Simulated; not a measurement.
C3H4F2Ge: results and run times by method

C3H4F2Ge (SMILES C#[C][Ge]([CH3])([F])[F]) has 10 atoms, and is taken here as neutral and with spin multiplicity 1. A run at the CCSD(T)/def2-TZVPP level (259 basis functions) finished in 5.0 min, on 4 threads of an Arm Neoverse V2.

Neighbour distances: Ge–F 1.73 Å, Ge–C 1.88 to 1.92 Å, C–C 1.20 Å, C–H 1.07 to 1.09 Å. Single points, computed with an electronic-structure code. Each one ran with 4 threads of an Arm Neoverse V2.

Method      Basis                       Energy (hartree)  Correlation energy (hartree)  HOMO–LUMO gap (eV)  Dipole (D)  Wall time  Notes
LDA         def2-TZVPP (259 functions)  −2388.05974       –                             6.02                –           1.2 s
BLYP-D4     def2-TZVPP (259 functions)  −2393.59040       –                             6.06                –           2.3 s
B97M-V      def2-TZVPP (259 functions)  −2393.12640       –                             6.60                –           9.0 s
r²SCAN-D4   def2-TZVPP (259 functions)  −2393.42268       –                             6.58                3.39        5.5 s      also forces
HSE06-D4    def2-TZVPP (259 functions)  −2392.97301       –                             7.51                –           3.6 s
PBE0-D4     def2-TZVPP (259 functions)  −2392.98755       –                             8.30                –           3.1 s
r²SCANh-D4  def2-TZVPP (259 functions)  −2393.39774       –                             7.40                –           6.0 s
PBE-QIDH    def2-TZVPP (259 functions)  −2392.61941       –                             –                   –           6.5 s      14 frozen orbitals
MP2         def2-QZVPP (494 functions)  −2391.97400       −1.56089                      –                   –           23 s       14 frozen orbitals
RPA@PBE     def2-TZVPP (259 functions)  −2392.14811       −1.87474                      –                   –           6.0 s      14 frozen orbitals
CCSD(T)     def2-TZVPP (259 functions)  −2391.63937       −1.28270                      –                   –           5.0 min    14 frozen orbitals

With matching settings and hardware, PBE-QIDH/def2-TZVPP took about 5.2 times as long as LDA/def2-TZVPP, RPA@PBE/def2-TZVPP about 4.8 times and CCSD(T)/def2-TZVPP about 240 times. No ratio to LDA/def2-TZVPP is drawn for r²SCAN-D4/def2-TZVPP or MP2/def2-QZVPP, since the runs differ in settings.

The CCSD(T)/def2-TZVPP run was launched with:
    dft run in.yaml --threads 4 --pin off --events-out ev --progress --plain --max-ram 10444MiB

Times are wall-clock times, each measured once on a shared host, where other jobs can slow it. The program was a development build of December 2026, and later builds may differ in speed. Unless noted, its times include a search for a lower state from other starts. The results hold for the settings shown, and need not be converged.
